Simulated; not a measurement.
# What PBE and r²SCAN cost for SrZrO3

The system is a crystal of composition SrZrO3. A run at the r²SCAN level (20 atoms, 4×4×3 k mesh) finished in 35 s, on 1 thread of an Intel Xeon 6975P-C (Granite Rapids). Every run below took under a minute.

Cell: 20 atoms, space group Cmcm, edges of 5.815, 5.815 and 8.253 Å, angles of 90°, 90° and 90.6°, 13.95 Å³ per atom. Single points with forces and stress, run with an electronic-structure code. Settings: no spin polarisation.
- PBE (plane waves to 420 eV with PAW (an earlier set); 4×4×2 mesh): 3.6 s on 8 threads of an Intel Xeon Platinum 8488C (Sapphire Rapids); gap 3.58 eV, pressure 2.5 GPa, largest force 0.071 eV/Å
- PBEsol (plane waves to 420 eV with PAW (an earlier set); 4×4×2 mesh): 3.5 s on 8 threads of an Intel Xeon Platinum 8488C (Sapphire Rapids); gap 3.50 eV, pressure −2.6 GPa, largest force 0.059 eV/Å
- r²SCAN (plane waves to 500 eV with PAW; 4×4×3 mesh; also populations, fields on a grid and field gradients): 35 s on 1 thread of an Intel Xeon 6975P-C (Granite Rapids); gap 4.09 eV, pressure −0.3 GPa, largest force 0.028 eV/Å

No ratio to PBE is drawn for r²SCAN, since the runs differ in hardware and settings.

The r²SCAN run was launched with `dft run input.yaml --threads 1 --pin off --max-ram 2560MiB --backend cpu --events-out ev --progress --plain --runs-dir out`.

Each time is the wall time of a single run on a host shared with other jobs, which makes it rough. The program was a development build of December 2026, and later builds may differ in speed. Gaps are read on the k mesh, which can miss the band edges. Results belong to these settings; their convergence is not shown here.
